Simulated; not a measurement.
C6H6FNO at 2 levels of theory: results, times and hardware

C6H6FNO (SMILES C=C(C)c1ocnc1F) has 15 atoms, and is taken here as neutral and with spin multiplicity 1. A run at the r²SCAN-D4/def2-SVP level (156 basis functions) took 2.6 s, on 4 threads of an Arm Neoverse V1. Every run below took under ten seconds.

Neighbour distances include: C–F 1.32 Å, C–O 1.33 to 1.36 Å, C–N 1.29 to 1.35 Å, C–C 1.33 to 1.50 Å. Single points, computed with an electronic-structure code. Each one ran with 4 threads of an Arm Neoverse V1.

Method     Basis                     Energy (hartree)  Wall time  Notes
r²SCAN-D4  def2-SVP (156 functions)  −461.44287        2.6 s      no search from other starts
HF         STO-3G (51 functions)     −453.49526        0.24 s

No ratio is drawn from the two times, since the runs differ in settings.

The r²SCAN-D4/def2-SVP run was launched with:
    dft run input.yaml --threads 4 --pin off --max-ram 7830MiB --events-out events.jsonl --progress --plain --runs-dir runs

Each time is the wall time of a single run on a shared host, where other jobs can slow it. The program was a development build of December 2026, and later builds may differ in speed. Unless noted, its times include a search for a lower state from other starts. Results belong to these settings; their convergence is not shown here.
